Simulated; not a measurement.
# Ir3: results and run times by method

Ir3 has 3 atoms, and is taken here as neutral and with spin multiplicity 2. A run at the RPA@PBE/def2-TZVP level (120 basis functions) needed 4.5 s, on 4 threads of an Arm Neoverse V2, building on an earlier run.

Neighbour distances: Ir–Ir 2.36 Å. Single points, run with an electronic-structure code. Settings: def2-TZVP (120 functions); unrestricted; core potential; started from an earlier run. Each one ran with 4 threads of an Arm Neoverse V2.

| Method | Energy (hartree) | Correlation energy (hartree) | Wall time | Notes |
| --- | --- | --- | --- | --- |
| LDA | −312.54445 | – | 1.2 s | no search from other starts |
| revPBE-D4 | −313.25162 | – | 2.7 s | no search from other starts |
| r²SCAN-D4 | −313.10813 | – | 8.0 s | no search from other starts |
| HF | −310.27072 | – | 4.3 s | no search from other starts |
| LC-ωPBE | −312.90745 | – | 11 s | no search from other starts |
| PBE0-D4 | −312.91030 | – | 35 s |  |
| PBE-QIDH | −312.36118 | – | 52 s | no frozen orbitals; no search from other starts |
| RPA@PBE | −311.91115 | −1.81209 | 4.5 s | no frozen orbitals; no search from other starts |

No ratio to LDA is drawn for the higher levels, because of different settings or a start from an earlier run. ⟨S²⟩ of the unrestricted determinant reaches 3.84, against 0.75 for a pure spin state.

The RPA@PBE run was launched with `dft run in.yaml --threads 4 --pin off --events-out ev --progress --plain --max-ram 3916MiB`.

Each time is the wall time of a single run on a shared host, where other jobs can slow it. The program was a development build of December 2026, and later builds may differ in speed. Unless noted, its times include a search for a lower state from other starts. The results hold for the settings shown, and need not be converged.
